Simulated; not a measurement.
Ca2GeN2: results and run times by method

The system is a crystal of composition Ca2GeN2. A run at the r²SCAN level (5 atoms, 12×12×12 k mesh) needed 50 s, on 1 thread of an Arm Neoverse V2. Every run below took under five minutes.

Cell: 5 atoms, space group I4/mmm, edges of 6.739 Å, angles of 149.4°, 149.4° and 43.9°, 15.84 Å³ per atom. Single points with forces and stress, run with an electronic-structure code. Settings: a 12×12×12 k mesh; no spin polarisation. Each run used 1 thread of an Arm Neoverse V2.

Method  Basis        Gap (eV)  Pressure (GPa)  Largest force (eV/Å)  Wall time  Notes
PBE     PAW, 420 eV  none      0.0             0.000                 1.7 min    also bands on a path, DOS, Bader charges, populations and fields on a grid
r²SCAN  PAW, 500 eV  none      −2.2            0.276                 50 s

No ratio is drawn from the two times, since the runs differ in settings.

The r²SCAN run was launched with:
    dft run input.yaml --threads 1 --pin off --max-ram 2560MiB --backend cpu --events-out ev --progress --plain --runs-dir out

Each time is the wall time of a single run on a host shared with other jobs, which makes it rough. The program was a development build of December 2026, and later builds may differ in speed. Results belong to these settings; their convergence is not shown here.
